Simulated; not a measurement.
How long does RPA@PBE take for Sn2Te?

Sn2Te has 3 atoms, and is taken here as neutral and with spin multiplicity 5, which need not be its ground state. A run at the RPA@PBE/def2-TZVP level (150 basis functions) finished in 6.0 s, on 4 threads of an Arm Neoverse V2, building on an earlier run.

Neighbour distances: Sn–Te 3.01 Å, Sn–Sn 3.16 Å. Single points, run with an electronic-structure code. Settings: def2-TZVP (150 functions); unrestricted; no search from other starts; core potential; started from an earlier run. Each run used 4 threads of an Arm Neoverse V2.

Method        Energy (hartree)  Correlation energy (hartree)  Wall time  Notes
PBE-D4        −696.62851        –                             3.8 s
revPBE-D4     −696.78310        –                             2.6 s
r²SCAN-D4     −696.89838        –                             7.5 s
CAM-B3LYP-D4  −696.58610        –                             9.0 s
PBE0-D4       −696.65985        –                             5.5 s
r²SCAN0-D4    −696.81710        –                             18 s
B2PLYP        −696.03279        –                             7.0 s      12 frozen orbitals
MP2           −694.75704        −1.00294                      3.7 s      12 frozen orbitals
RPA@PBE       −695.04249        −1.33125                      6.0 s      12 frozen orbitals

No ratio to PBE-D4 is drawn for the higher levels, because of a start from an earlier run.

The RPA@PBE run was launched with:
    dft run in.yaml --threads 4 --pin off --events-out ev --progress --plain --max-ram 3916MiB

Times are wall-clock times, each measured once on a host shared with other jobs, which makes it rough. The times of the program are those of a development build of December 2026. Results belong to these settings; their convergence is not shown here.
